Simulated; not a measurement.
# How long does CCSD(T) take for SiPH2F?

SiPH2F (SMILES F[SiH]=P) has 5 atoms, and is taken here as neutral and with spin multiplicity 1. A run at the CCSD(T)/def2-TZVPP level (143 basis functions) took 54 s, on 1 thread of an AMD EPYC (Zen 3).

Neighbour distances: Si–P 2.08 Å, Si–F 1.64 Å, P–H 1.45 Å, Si–H 1.50 Å. Single points, computed with an electronic-structure code. Hardware for each run: 1 thread of an AMD EPYC (Zen 3).

| Method | Basis | Energy (hartree) | Correlation energy (hartree) | HOMO–LUMO gap (eV) | Dipole (D) | Wall time | Notes |
| --- | --- | --- | --- | --- | --- | --- | --- |
| PBE0 | def2-TZVPD (144 functions) | −731.63437 | – | 4.95 | 1.75 | 9.6 s | also forces |
| CCSD(T) | def2-TZVPP (143 functions) | −730.92673 | −0.56552 | – | – | 54 s | 11 frozen orbitals |

No cost ratio is given, since the runs differ in settings.

Another geometry was used too. Neighbour distances: Si–P 2.09 Å, Si–F 1.62 Å, P–H 1.40 Å, Si–H 1.45 Å. Single point, computed with an electronic-structure code. Settings: def2-SVP (60 functions); no search from other starts. r²SCAN-D4 took 3.6 s on 1 thread of an AMD EPYC (Zen 3). Result: energy −731.53377 hartree.

The CCSD(T)/def2-TZVPP run was launched with `dft run input.yaml --threads 1 --pin off --max-ram 2610MiB --events-out events.jsonl --progress --plain --runs-dir runs`.

Times are wall-clock times, each measured once on a host shared with other jobs, which makes it rough. The program was a development build of December 2026, and later builds may differ in speed. Unless noted, its times include a search for a lower state from other starts. Results belong to these settings; their convergence is not shown here.
